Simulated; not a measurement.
# C5H7BO at 3 levels of theory: results, times and hardware

C5H7BO (SMILES Bc1ccc(C)o1) has 14 atoms, and is taken here as neutral and with spin multiplicity 1. A run at the CCSD(T)/def2-SVP level (133 basis functions) needed 36 s, on 2 threads of an Arm Neoverse V1.

Neighbour distances include: C–O 1.34 to 1.39 Å, C–C 1.38 to 1.49 Å, B–C 1.51 Å, C–H 1.09 to 1.10 Å. Single points, computed with an electronic-structure code. Each one ran with 2 threads of an Arm Neoverse V1.

| Method | Basis | Energy (hartree) | Correlation energy (hartree) | Wall time | Notes |
| --- | --- | --- | --- | --- | --- |
| MP2 | def2-TZVPP (315 functions) | −294.17978 | −1.13538 | 14 s | 7 frozen orbitals |
| CCSD(T) | def2-SVP (133 functions) | −293.73146 | −1.01515 | 36 s | 7 frozen orbitals |

No cost ratio is given, since the runs differ in settings.

Another geometry was used too. Neighbour distances include: C–O 1.33 to 1.37 Å, C–C 1.38 to 1.49 Å, B–C 1.52 Å, C–H 1.07 to 1.09 Å. Single point, computed with an electronic-structure code. Settings: def2-SVP (133 functions); no search from other starts. r²SCAN-D4 took 2.8 s on 2 threads of an Arm Neoverse V1. Result: energy −294.40193 hartree, HOMO–LUMO gap 3.75 eV.

The CCSD(T)/def2-SVP run was launched with `dft run input.yaml --threads 2 --pin off --max-ram 5220MiB --events-out events.jsonl --progress --plain --runs-dir runs`.

Times are wall-clock times, each measured once on a host shared with other jobs, which makes it rough. The times of the program are those of a development build of December 2026. Unless noted, its times include a search for a lower state from other starts. Results belong to these settings; their convergence is not shown here.
